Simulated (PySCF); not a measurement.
Timings for C6H8FN: B97-D and PBE0

C6H8FN (SMILES CCc1[nH]ccc1F) has 16 atoms, and is taken here as neutral and with spin multiplicity 1. An NMR calculation at the PBE0/pcSseg-1 level (176 basis functions) finished in 23 s in PySCF, on 1 thread of an Arm Neoverse V1.

Neighbour distances include: C–F 1.35 Å, C–N 1.36 Å, C–C 1.37 to 1.53 Å, N–H 1.01 Å. NMR calculations with field gradients, computed with PySCF 2.14.0 (with in-house routines). Settings: density fitting. Each one ran with 1 thread of an Arm Neoverse V1.

Method  Basis                     Mean C shielding (ppm)  Mean H shielding (ppm)  HOMO–LUMO gap (eV)  Wall time
B97-D   3-21G (88 functions)      129.7                   30.03                   5.18                12 s
PBE0    pcSseg-1 (176 functions)  97.5                    28.19                   6.88                23 s

No ratio is drawn from the two times, since the runs differ in settings.

Times are wall-clock times, each measured once on a host shared with other jobs, which makes it rough. Results belong to these settings; their convergence is not shown here.
